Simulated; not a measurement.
# The cost of calculations on CH2MgOSn

CH2MgOSn (SMILES [MgH][O][CH]=[Sn]) has 6 atoms, and is taken here as neutral and with spin multiplicity 1. A run at the r²SCAN-D4/def2-SVP level (82 basis functions) finished in 1.2 s, on 2 threads of an Arm Neoverse V2. Every run below took under ten seconds.

Neighbour distances include: Sn–C 2.06 Å, Mg–O 1.69 Å, C–O 1.33 Å, Mg–H 1.53 Å. Single points, run with an electronic-structure code. Each run used 2 threads of an Arm Neoverse V2.
- r²SCAN-D4 (def2-SVP, 82 functions; no search from other starts; core potential): 1.2 s; energy −528.68164 hartree
- HF (STO-3G, 48 functions): 0.36 s; energy −6272.70641 hartree

No cost ratio is given, since the runs differ in settings.

The r²SCAN-D4/def2-SVP run was launched with `dft run input.yaml --threads 2 --pin off --max-ram 4350MiB --events-out events.jsonl --progress --plain --runs-dir runs`.

Each time is the wall time of a single run on a shared host, where other jobs can slow it. The program was a development build of December 2026, and later builds may differ in speed. Unless noted, its times include a search for a lower state from other starts. Results belong to these settings; their convergence is not shown here.
